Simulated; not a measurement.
# The cost of calculations on CH5O2Si

CH5O2Si (SMILES C[Si](O)O) has 9 atoms, and is taken here as neutral and with spin multiplicity 2. A run at the CCSD(T)/def2-TZVPP level (205 basis functions) needed 2.7 min, on 4 threads of an Arm Neoverse V2. Every run below took under five minutes.

Neighbour distances: Si–O 1.65 to 1.66 Å, Si–C 1.87 Å, O–H 0.96 Å, C–H 1.09 Å. Single points, run with an electronic-structure code. Settings: unrestricted. Each one ran with 4 threads of an Arm Neoverse V2.

| Method | Basis | Energy (hartree) | Correlation energy (hartree) | Dipole (D) | Wall time | Notes |
| --- | --- | --- | --- | --- | --- | --- |
| BLYP-D4 | def2-TZVPP (205 functions) | −481.17603 | – | – | 1.8 s |  |
| revPBE-D4 | def2-TZVPP (205 functions) | −481.10627 | – | – | 2.0 s |  |
| B97M-V | def2-TZVPP (205 functions) | −481.09047 | – | – | 8.5 s |  |
| r²SCAN-D4 | def2-TZVPP (205 functions) | −481.09415 | – | 1.36 | 5.0 s | also forces |
| HSE06-D4 | def2-TZVPP (205 functions) | −480.86989 | – | – | 2.9 s |  |
| PBE0-D4 | def2-TZVPP (205 functions) | −480.88598 | – | – | 2.7 s |  |
| ωB97X-V | def2-TZVPP (205 functions) | −481.09955 | – | – | 7.0 s |  |
| PBE-QIDH | def2-TZVPP (205 functions) | −480.77213 | – | – | 3.8 s | 8 frozen orbitals |
| MP2 | def2-QZVPP (391 functions) | −480.44852 | −0.81894 | – | 13 s | 8 frozen orbitals |
| RPA@PBE | def2-TZVPP (205 functions) | −480.78065 | −1.22095 | – | 4.0 s | 8 frozen orbitals |
| CCSD(T) | def2-TZVPP (205 functions) | −480.42321 | −0.81289 | – | 2.7 min | 8 frozen orbitals |

No ratio to BLYP-D4/def2-TZVPP is drawn for the higher levels, because of different settings or searches for a lower state.

The CCSD(T)/def2-TZVPP run was launched with `dft run in.yaml --threads 4 --pin off --events-out ev --progress --plain --max-ram 10444MiB`.

Each time is the wall time of a single run on a host shared with other jobs, which makes it rough. The program was a development build of December 2026, and later builds may differ in speed. Unless noted, its times include a search for a lower state from other starts. Results belong to these settings; their convergence is not shown here.
